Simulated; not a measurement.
# Timings for C6H10: wPBEh and B97

C6H10 has 16 atoms, and is taken here with a charge of −1 and with spin multiplicity 2. A run at the B97/def2-SVP level (134 basis functions) needed 29 s, on 2 threads of an AMD EPYC 7R13 (Zen 3). Every run below took under a minute.

Neighbour distances: C–C 1.20 to 1.53 Å, C–H 1.09 to 1.10 Å. Single point with forces, run with an electronic-structure code. Settings: def2-SVP (134 functions); unrestricted. B97 took 29 s on 2 threads of an AMD EPYC 7R13 (Zen 3). Result: energy −234.23959 hartree.

Another geometry was used too. Neighbour distances: C–C 1.25 to 1.51 Å, C–H 0.86 to 1.26 Å. No bond of normal length joins C6H9 and H, which come within 1.35 Å. The geometry need not be a minimum. Single point with forces, computed with an electronic-structure code. Settings: 6-31G (74 functions); unrestricted. wPBEh took 7.0 s on 2 threads of an AMD EPYC 7R13 (Zen 3). Result: energy −233.96780 hartree.

The B97/def2-SVP run was launched with `dft run in.yaml --threads 2 --pin off --events-out ev --progress --plain --max-ram 32768MiB --backend cpu`.

Times are wall-clock times, each measured once on a shared host, where other jobs can slow it. The times of the program are those of a development build of December 2026. Unless noted, its times include a search for a lower state from other starts. The results hold for the settings shown, and need not be converged.
